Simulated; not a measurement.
# Ge2H6 at 6 levels of theory: results, times and hardware

Ge2H6 has 8 atoms, and is taken here with a charge of −1 and with spin multiplicity 2. A run at the CCSD(T)/def2-TZVP level (132 basis functions) took 62 s, on 1 thread of an Intel Xeon 6975P-C (Granite Rapids). Every run below took under five minutes.

Neighbour distances: Ge–Ge 2.75 Å, Ge–H 1.57 to 1.62 Å. Single points, run with an electronic-structure code. Settings: def2-TZVP (132 functions); unrestricted. Each one ran with 1 thread of an Intel Xeon 6975P-C (Granite Rapids).
- PBE: 2.6 s; energy −4156.94178 hartree
- HF: 2.9 s; energy −4154.17249 hartree
- B3LYP: 4.2 s; energy −4157.69308 hartree
- ωB97M-V: 14 s; energy −4157.32207 hartree
- MP2 (18 frozen orbitals): 3.0 s; energy −4154.70015 hartree, correlation energy −0.52766 hartree
- CCSD(T) (18 frozen orbitals): 62 s; energy −4154.75528 hartree, correlation energy −0.58278 hartree

No ratio to PBE is drawn for the higher levels, because of different settings or searches for a lower state. MP2 gives 91 % of the correlation energy of CCSD(T).

The CCSD(T) run was launched with `dft run job.yaml --threads 1 --pin off --max-ram 3480MiB --events-out events.jsonl --progress --plain --runs-dir runs`.

Times are wall-clock times, each measured once on a shared host, where other jobs can slow it. The program was a development build of December 2026, and later builds may differ in speed. Unless noted, its times include a search for a lower state from other starts. The results hold for the settings shown, and need not be converged.
